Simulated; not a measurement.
# MgTlCl3 at 3 levels of theory: results, times and hardware

The system is a crystal of composition MgTlCl3. A run at the HSE06 level (5 atoms, 2×2×2 k mesh) needed 5.0 s, on 4 threads of an Arm Neoverse V2. Every run below took under ten seconds.

Cell: 5 atoms, space group Pm-3m, edges of 4.975 Å, angles of 90°, 24.62 Å³ per atom. Single points with forces and stress, run with an electronic-structure code. Settings: no spin polarisation.
- PBE (plane waves to 420 eV with PAW; 4×4×4 mesh): 0.67 s on 4 threads of an Arm Neoverse V2; gap 4.23 eV, pressure 1.3 GPa
- r²SCAN (plane waves to 500 eV with PAW; 4×4×4 mesh): 3.6 s on 2 threads of an Arm Neoverse V1; gap 4.73 eV, pressure 0.0 GPa
- HSE06 (plane waves to 420 eV with PAW; 2×2×2 mesh): 5.0 s on 4 threads of an Arm Neoverse V2; gap 5.38 eV, pressure 0.9 GPa

No ratio to PBE is drawn for r²SCAN or HSE06, since the runs differ in hardware or settings.

The HSE06 run was launched with `dft run input.yaml --threads 4 --pin off --max-ram 4608MiB --backend cpu --events-out ev --progress --plain --runs-dir out`.

Each time is the wall time of a single run on a shared host, where other jobs can slow it. The program was a development build of December 2026, and later builds may differ in speed. Gaps are read on the k mesh, which can miss the band edges. Results belong to these settings; their convergence is not shown here.
